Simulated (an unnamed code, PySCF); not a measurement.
# C6H6O2: results and run times by method

C6H6O2 (SMILES C#CC(=O)OC1CC1) has 14 atoms, and is taken here as neutral and with spin multiplicity 1.

Neighbour distances: C–O 1.20 to 1.41 Å, C–C 1.20 to 1.50 Å, C–H 1.05 to 1.08 Å. Single points, computed with the unnamed code. Hardware for each run: 4 threads of an Arm Neoverse V2.

| Method | Basis | Energy (hartree) | Wall time | Notes |
| --- | --- | --- | --- | --- |
| r²SCAN-D4 | def2-SVP (142 functions) | −382.09183 | 1.6 s | no search from other starts |
| HF | STO-3G (46 functions) | −375.46406 | 0.16 s |  |

No cost ratio is given, since the runs differ in settings.

Another geometry was used too. Neighbour distances: C–O 1.23 to 1.47 Å, C–C 1.20 to 1.49 Å, C–H 1.06 to 1.15 Å. TDDFT calculation with polarisability, computed with PySCF 2.14.0 (with in-house routines). Settings: def2-SVPD (214 functions); density fitting; PBE0 (5 singlets and 2 triplets). Result: lowest singlet excitation 4.52 eV, HOMO–LUMO gap 6.28 eV.

The r²SCAN-D4/def2-SVP run was launched with `dft run input.yaml --threads 4 --pin off --max-ram 8700MiB --events-out events.jsonl --progress --plain --runs-dir runs`.

Each time is the wall time of a single run on a host shared with other jobs, which makes it rough. The unnamed code was a development build of December 2026, and later builds may differ in speed. Unless noted, its times include a search for a lower state from other starts. The results hold for the settings shown, and need not be converged.
